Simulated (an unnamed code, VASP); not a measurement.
Mg3PbO4: results and run times by method

The system is a crystal of composition Mg3PbO4. A relaxation of cell and atoms at the r²SCAN+rVV10 level (8 atoms, 6×6×6 k mesh) took 14 min in VASP, with 1 MPI rank on an AMD EPYC (Zen 5).

Starting cell: 8 atoms, space group Pm-3m, edges of 4.619 Å, angles of 90°, 12.32 Å³ per atom. Relaxation of cell and atoms, run with VASP 6.6.1. Settings: plane waves to 660 eV with PAW (Mg, O, Pb_d); a 6×6×6 k mesh; no spin polarisation. r²SCAN+rVV10 took 14 min with 1 MPI rank on an AMD EPYC (Zen 5). Result: relaxed volume 12.19 Å³/atom, no gap.

The time of r²SCAN+rVV10 includes a first relaxation with PBE, which took 2.1 min.

Starting cell: 8 atoms, space group Pm-3m, edges of 4.864 Å, angles of 90°, 14.39 Å³ per atom. Relaxation of cell and atoms, computed with the unnamed code. Settings: plane waves to 420 eV with PAW; a 4×4×4 k mesh; no spin polarisation; PBEsol. Result: relaxed volume 12.32 Å³/atom, no gap.

Each step of the r²SCAN+rVV10 run was launched with:
    mpirun -np 1 vasp_std > vasp.out

Each time is the wall time of a single run on a shared host, where other jobs can slow it. Results belong to these settings; their convergence is not shown here.
